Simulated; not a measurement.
C2H2FNO at 11 levels of theory: results, times and hardware

C2H2FNO has 7 atoms, and is taken here as neutral and with spin multiplicity 3, which need not be its ground state. A run at the CCSD(T)/cc-pVDZ level (80 basis functions) needed 97 s, on 1 thread of an Arm Neoverse V2. Every run below took under five minutes.

Neighbour distances include: C–F 1.29 Å, C–O 1.34 to 1.48 Å, C–N 1.27 to 1.47 Å, C–C 1.81 Å. Single points, run with an electronic-structure code. Settings: cc-pVDZ (80 functions); unrestricted. Each run used 1 thread of an Arm Neoverse V2.

Method    Energy (hartree)  Correlation energy (hartree)  Wall time  Notes
BLYP      −306.91641        –                             14 s
PBE       −306.65898        –                             13 s
r²SCAN    −306.84074        –                             25 s
HF        −305.43318        –                             5.4 s
B3LYP     −306.97928        –                             12 s
HSE06     −306.65346        –                             14 s
PBE0      −306.66700        –                             12 s
PBE-QIDH  −306.54036        –                             18 s       5 frozen orbitals
MP2       −306.16091        −0.72773                      4.5 s      5 frozen orbitals
RPA@PBE   −306.51803        −1.13956                      23 s       5 frozen orbitals
CCSD(T)   −306.21864        −0.78546                      97 s       5 frozen orbitals

No ratio to PBE is drawn for the higher levels, because of different settings or searches for a lower state. MP2 gives 93 % of the correlation energy of CCSD(T).

The CCSD(T) run was launched with:
    dft run in.yaml --threads 1 --pin off --max-ram 2610MiB --events-out events.jsonl --progress --plain --runs-dir runs

Times are wall-clock times, each measured once on a shared host, where other jobs can slow it. The times of the program are those of a development build of December 2026. Unless noted, its times include a search for a lower state from other starts. The results hold for the settings shown, and need not be converged.
